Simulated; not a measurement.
# Timings for Cu4In4Se5S3: PBEsol and HSE06

The system is a periodic cell of composition Cu4In4Se5S3. A run at the HSE06 level (64 atoms, 1×1×1 shifted k mesh) needed 76 s, on one NVIDIA GB300 GPU and 8 threads of an Arm Neoverse V2. Every run below took under five minutes.

Cell: 64 atoms, space group P1, edges of 11.316, 11.306 and 11.382 Å, angles of 90°, 22.75 Å³ per atom. Single point with forces, populations and analysis of states, computed with an electronic-structure code. Settings: plane waves to 420 eV with PAW; a 1×1×1 shifted k mesh; no spin polarisation; symmetry off. HSE06 took 76 s on one NVIDIA GB300 GPU and 8 threads of an Arm Neoverse V2. Result: gap 1.95 eV, largest force 0.624 eV/Å.

The forces show that the atoms are well away from equilibrium.

Starting cell: 64 atoms, space group P1, edges of 11.313, 11.313 and 11.386 Å, angles of 90°, 22.77 Å³ per atom. Relaxation of the atoms and part of the cell, computed with an electronic-structure code. Further output: populations. Settings: plane waves to 420 eV with PAW; a 1×1×1 shifted k mesh; no spin polarisation; symmetry off. PBEsol took 15 s on one NVIDIA GB300 GPU and 8 threads of an Arm Neoverse V2. Result: relaxed volume 22.75 Å³/atom, gap 0.93 eV.

The HSE06 run was launched with `dft run in.yaml --threads 8 --pin off --max-ram 118750MiB --runs-dir r --events-out ev --progress --plain --backend cuda --devices 0,`.

Times are wall-clock times, each measured once on a shared host, where other jobs can slow it. Other jobs may have used the GPU too. The times of the program are those of a development build of December 2026. Gaps are read on the k mesh, which can miss the band edges. The results hold for the settings shown, and need not be converged.
